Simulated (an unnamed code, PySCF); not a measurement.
# Timings for Ga2H6: PBE, CCSD(T) and more

Ga2H6 has 8 atoms, and is taken here as neutral and with spin multiplicity 1. A run at the CCSD(T)/def2-TZVPP level (180 basis functions) needed 25 s in the unnamed code, on 4 threads of an Arm Neoverse V2, building on an earlier run.

Neighbour distances: Ga–Ga 2.59 Å, Ga–H 1.55 to 1.75 Å. Single points, run with the unnamed code. Settings: no search from other starts. Each one ran with 4 threads of an Arm Neoverse V2.

| Method | Basis | Energy (hartree) | Correlation energy (hartree) | HOMO–LUMO gap (eV) | Wall time | Notes |
| --- | --- | --- | --- | --- | --- | --- |
| LDA | def2-TZVP (132 functions) | −3847.16026 | – | 5.24 | 0.50 s | started from an earlier run |
| PBE-D4 | def2-TZVP (132 functions) | −3852.68436 | – | 5.48 | 0.95 s | started from an earlier run; also forces |
| r²SCAN-D4 | def2-TZVP (132 functions) | −3853.26132 | – | 6.09 | 1.6 s | started from an earlier run |
| HF | 6-31G (66 functions) | −3849.26377 | – | 13.29 | 0.35 s |  |
| HSE06-D4 | def2-TZVP (132 functions) | −3852.76936 | – | 6.74 | 1.1 s | started from an earlier run |
| PBE0-D4 | def2-TZVP (132 functions) | −3852.77220 | – | 7.50 | 1.0 s | started from an earlier run |
| r²SCANh-D4 | def2-TZVP (132 functions) | −3853.23974 | – | 6.81 | 1.7 s | started from an earlier run |
| B2PLYP | def2-TZVP (132 functions) | −3852.53357 | – | – | 1.4 s | 18 frozen orbitals; started from an earlier run |
| MP2 | def2-TZVP (132 functions) | −3850.44068 | −0.48725 | – | 0.70 s | 18 frozen orbitals; started from an earlier run |
| RPA@PBE | def2-TZVP (132 functions) | −3850.70808 | −0.82096 | – | 1.3 s | 18 frozen orbitals; started from an earlier run |
| CCSD(T) | def2-TZVPP (180 functions) | −3850.50417 | −0.54991 | – | 25 s | 18 frozen orbitals; started from an earlier run |

No ratio to PBE-D4/def2-TZVP is drawn for the higher levels, since the runs differ in settings.

Neighbour distances: Ga–Ga 2.59 Å, Ga–H 1.55 to 1.75 Å. Single points, computed with PySCF 2.14.0. Settings: def2-TZVPP (180 functions); density fitting. Each run used 2 threads of an Intel Xeon 6975P-C (Granite Rapids).

| Method | Energy (hartree) | HOMO–LUMO gap (eV) | Notes |
| --- | --- | --- | --- |
| PBE-D4 | −3852.68617 | 5.47 |  |
| r²SCAN-D4 | −3853.26313 | 6.07 |  |
| PBE0-D4 | −3852.77362 | 7.49 |  |
| PBE-QIDH | −3851.97974 | – | 28 frozen orbitals |

The CCSD(T)/def2-TZVPP run was launched with `dft run in.yaml --threads 4 --pin off --events-out ev --progress --plain --max-ram 3916MiB`.

Each time is the wall time of a single run on a host shared with other jobs, which makes it rough. The times of the unnamed code are those of a development build of December 2026. The results hold for the settings shown, and need not be converged.
